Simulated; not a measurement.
# C2H3CuF3N: results and run times by method

C2H3CuF3N has 10 atoms, and is taken here as neutral and with spin multiplicity 3, which need not be its ground state. A run at the PBE0-D4/def2-TZVPD level (306 basis functions) needed 77 s, on 4 threads of an Arm Neoverse V2. Every run below took under five minutes.

Neighbour distances: Cu–F 1.85 Å, C–N 1.17 Å, C–C 1.45 Å, C–H 1.11 Å. No bond of normal length joins CuF3 and C2H3N, which come within 2.22 Å. Single points, run with an electronic-structure code. Settings: def2-TZVPD (306 functions); unrestricted; no search from other starts. Each one ran with 4 threads of an Arm Neoverse V2.
- BLYP-D4 (started from an earlier run): 9.0 s; energy −2073.01089 hartree
- PBE-D4 (started from an earlier run): 7.5 s; energy −2072.26788 hartree
- PBE0-D4: 77 s; energy −2072.21599 hartree

No ratio to PBE-D4 is drawn for PBE0-D4, since the runs differ in settings.

The PBE0-D4 run was launched with `dft run in.yaml --threads 4 --pin off --events-out ev --progress --plain --max-ram 4787MiB`.

Times are wall-clock times, each measured once on a host shared with other jobs, which makes it rough. The program was a development build of December 2026, and later builds may differ in speed. The results hold for the settings shown, and need not be converged.
